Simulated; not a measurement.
# How long does r²SCAN take for NbNiB2?

The system is a crystal of composition NbNiB2. A run at the r²SCAN level (16 atoms, 6×11×4 k mesh) needed 15 min, on 1 thread of an Arm Neoverse V1.

Cell: 16 atoms, space group Pnma, edges of 6.049, 3.129 and 8.210 Å, angles of 90°, 9.71 Å³ per atom. Single points with forces and stress, computed with an electronic-structure code.

| Method | Basis | k mesh | Gap (eV) | Pressure (GPa) | Largest force (eV/Å) | Wall time | Hardware | Notes |
| --- | --- | --- | --- | --- | --- | --- | --- | --- |
| PBE | PAW, 420 eV | 4×6×2 | none | −0.7 | 0.080 | 19 s | 1 thread, Arm Neoverse V2 | no spin polarisation |
| r²SCAN | PAW, 500 eV | 6×11×4 | none | −4.4 | 0.147 | 15 min | 1 thread, Arm Neoverse V1 | spin-polarised; also populations, fields on a grid and field gradients |

No ratio is drawn from the two times, since the runs differ in hardware and settings.

The r²SCAN run was launched with `dft run input.yaml --threads 1 --pin off --max-ram 3072MiB --backend cpu --events-out ev --progress --plain --runs-dir out`.

Times are wall-clock times, each measured once on a shared host, where other jobs can slow it. The program was a development build of December 2026, and later builds may differ in speed. With spin, its times can include a search for a lower state. Some runs may not have reached the lowest state. The results hold for the settings shown, and need not be converged.
